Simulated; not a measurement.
# Timings for SrPtAs: PBE, r²SCAN and more

The system is a crystal of composition SrPtAs. A relaxation of cell and atoms at the r²SCAN level (6 atoms, 9×9×4 k mesh) finished in 60 s, on 2 threads of an Arm Neoverse V2.

Starting cell: 6 atoms, space group P6_3/mmc, edges of 4.298, 4.298 and 9.072 Å, angles of 90°, 90° and 120°, 24.19 Å³ per atom. Relaxations of cell and atoms, computed with an electronic-structure code. Settings: a 9×9×4 k mesh; no spin polarisation. Hardware for each run: 2 threads of an Arm Neoverse V2.

| Method | Basis | Relaxed volume (Å³/atom) | Gap (eV) | Wall time |
| --- | --- | --- | --- | --- |
| PBE-D3(BJ) | PAW, 420 eV | 23.14 | none | 36 s |
| PBEsol | PAW, 420 eV | 23.10 | none | 35 s |
| r²SCAN | PAW, 500 eV | 23.68 | none | 60 s |

No ratio to PBE-D3(BJ) is drawn for r²SCAN, since the runs differ in settings.

The r²SCAN run was launched with `dft run input.yaml --threads 2 --pin off --max-ram 5120MiB --backend cpu --events-out ev --progress --plain --runs-dir out`.

Times are wall-clock times, each measured once on a shared host, where other jobs can slow it. The program was a development build of December 2026, and later builds may differ in speed. The results hold for the settings shown, and need not be converged.
